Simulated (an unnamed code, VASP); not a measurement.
# Timings for NaSrF3: PBE and more

The system is a crystal of composition NaSrF3.

Cell: 5 atoms, space group Pm-3m, edges of 4.692 Å, angles of 90°, 20.66 Å³ per atom. Single points with forces, stress and bands on a path, run with the unnamed code. Settings: a 6×6×6 k mesh; no spin polarisation. Each run used 2 threads of an Arm Neoverse V2.
- PBE (plane waves to 420 eV with PAW): 1.6 s; gap 4.45 eV, pressure 1.1 GPa
- r²SCAN (plane waves to 500 eV with PAW): 4.3 s; gap 5.24 eV, pressure 0.0 GPa

No cost ratio is given, since the runs differ in settings.

Another cell: 5 atoms, edges of 4.762, 4.762 and 4.676 Å, angles of 90°, 21.21 Å³ per atom. Single point with forces and stress, run with VASP 6.6.1. Settings: plane waves to 520 eV with PAW (F, Na_pv, Sr_sv); a 4×4×4 k mesh; no spin polarisation. HSE06 result: gap 6.32 eV, pressure −0.6 GPa.

Starting cell: 5 atoms, space group Pm-3m, edges of 4.669 Å, angles of 90°, 20.36 Å³ per atom. Relaxation of cell and atoms, run with the unnamed code. Further output: fields on a grid. Settings: plane waves to 500 eV with PAW; a 6×6×6 k mesh; no spin polarisation. r²SCAN+rVV10 took 29 s on 2 threads of an Intel Xeon at 2.7 GHz. Result: relaxed volume 20.42 Å³/atom, gap 5.13 eV.

Each step of the HSE06 run was launched with `mpirun -np 4 vasp_std > vasp.out`.

Times are wall-clock times, each measured once on a shared host, where other jobs can slow it. The times of the unnamed code are those of a development build of December 2026. Gaps are read on the k mesh, which can miss the band edges. The results hold for the settings shown, and need not be converged.
